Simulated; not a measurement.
# What HF and r²SCAN cost for GeSi2H3OF

GeSi2H3OF has 8 atoms, and is taken here as neutral and with spin multiplicity 1. A run at the r²SCAN-D4/def2-SVP level (111 basis functions) needed 2.1 s, on 2 threads of an Arm Neoverse V1. Every run below took under ten seconds.

Neighbour distances include: Ge–Si 2.41 Å, Ge–F 1.85 Å, Ge–O 2.21 Å, Si–O 1.63 to 1.74 Å. Single points, run with an electronic-structure code. Each one ran with 2 threads of an Arm Neoverse V1.
- r²SCAN-D4 (def2-SVP, 111 functions; no search from other starts): 2.1 s; energy −2832.14722 hartree
- HF (STO-3G, 49 functions): 0.32 s; energy −2796.52255 hartree

No ratio is drawn from the two times, since the runs differ in settings.

The r²SCAN-D4/def2-SVP run was launched with `dft run input.yaml --threads 2 --pin off --max-ram 4350MiB --events-out events.jsonl --progress --plain --runs-dir runs`.

Each time is the wall time of a single run on a host shared with other jobs, which makes it rough. The times of the program are those of a development build of December 2026. Unless noted, its times include a search for a lower state from other starts. The results hold for the settings shown, and need not be converged.
